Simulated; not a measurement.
# The cost of calculations on Ge48H18O

The system is a slab of composition Ge48H18O. A run at the HSE06-D3(BJ) level (67 atoms, 1×1×1 k mesh) finished in 28 s, on one NVIDIA H100 GPU and 4 threads of an AMD EPYC 7R13 (Zen 3). Every run below took under a minute.

Cell: 67 atoms, edges of 11.316, 11.316 and 23.742 Å, angles of 90°. Single points, run with an electronic-structure code. Settings: a 1×1×1 k mesh; no spin polarisation. Each one ran with one NVIDIA H100 GPU and 4 threads of an AMD EPYC 7R13 (Zen 3).
- LDA (plane waves to 420 eV with PAW; also forces): 9.6 s; gap 0.51 eV, largest force 0.743 eV/Å
- PBE (plane waves to 420 eV with PAW; also forces): 6.0 s; gap 0.56 eV, largest force 0.266 eV/Å
- r²SCAN (plane waves to 500 eV with PAW; also forces): 6.9 s; gap 0.73 eV, largest force 0.533 eV/Å
- HSE06-D3(BJ) (plane waves to 420 eV with PAW): 28 s; gap 1.09 eV

No ratio to PBE is drawn for r²SCAN or HSE06-D3(BJ), since the runs differ in settings. From PBE to HSE06-D3(BJ) the gap goes from 0.56 to 1.09 eV.

Each time is the wall time of a single run on a host shared with other jobs, which makes it rough. Other jobs may have used the GPU too. The program was a development build of December 2026, and later builds may differ in speed. Gaps lie between the cell's highest filled and lowest empty level on the k mesh. The results hold for the settings shown, and need not be converged.
